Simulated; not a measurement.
# Timings for Si18F2: PBEsol and HSE06

The system is a slab of composition Si18F2. A run at the HSE06 level (20 atoms, 4×4×1 k mesh) took 3.0 min, on 7 threads of an Arm Neoverse V2.

Starting cell: 20 atoms, edges of 3.842, 3.842 and 41.377 Å, angles of 90°, 90° and 120°. Relaxation of the atoms, computed with an electronic-structure code. Further output: populations. Settings: plane waves to 420 eV with PAW; a 6×6×1 k mesh; no spin polarisation. PBEsol took 38 s on 7 threads of an Arm Neoverse V2. Result: gap 0.59 eV.

Cell: 20 atoms, edges of 3.842, 3.842 and 41.377 Å, angles of 90°, 90° and 120°. Its atoms' positions may differ from those above. Single point with forces, populations and analysis of states, run with an electronic-structure code. Settings: plane waves to 420 eV with PAW; a 4×4×1 k mesh; no spin polarisation. HSE06 took 3.0 min on 7 threads of an Arm Neoverse V2. Result: gap 1.33 eV, largest force 0.366 eV/Å.

Times are wall-clock times, each measured once on a shared host, where other jobs can slow it. The times of the program are those of a development build of December 2026. Gaps lie between the cell's highest filled and lowest empty level on the k mesh. Results belong to these settings; their convergence is not shown here.
